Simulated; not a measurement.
Timings for C5H3BF4: HF and r²SCAN

C5H3BF4 (SMILES FC1=CBC=C1C(F)(F)F) has 13 atoms, and is taken here as neutral and with spin multiplicity 1. A run at the r²SCAN-D4/def2-SVP level (155 basis functions) finished in 4.5 s, on 2 threads of an Arm Neoverse V1. Every run below took under ten seconds.

Neighbour distances include: C–F 1.33 to 1.34 Å, C–C 1.33 to 1.50 Å, B–C 1.55 to 1.60 Å, C–H 1.08 Å. Single points, run with an electronic-structure code. Hardware for each run: 2 threads of an Arm Neoverse V1.

Method     Basis                     Energy (hartree)  HOMO–LUMO gap (eV)  Wall time  Notes
r²SCAN-D4  def2-SVP (155 functions)  −615.74703        2.11                4.5 s      no search from other starts
HF         STO-3G (53 functions)     −605.24494        –                   0.42 s

No ratio is drawn from the two times, since the runs differ in settings.

The r²SCAN-D4/def2-SVP run was launched with:
    dft run input.yaml --threads 2 --pin off --max-ram 5220MiB --events-out events.jsonl --progress --plain --runs-dir runs

Times are wall-clock times, each measured once on a shared host, where other jobs can slow it. The program was a development build of December 2026, and later builds may differ in speed. Unless noted, its times include a search for a lower state from other starts. The results hold for the settings shown, and need not be converged.
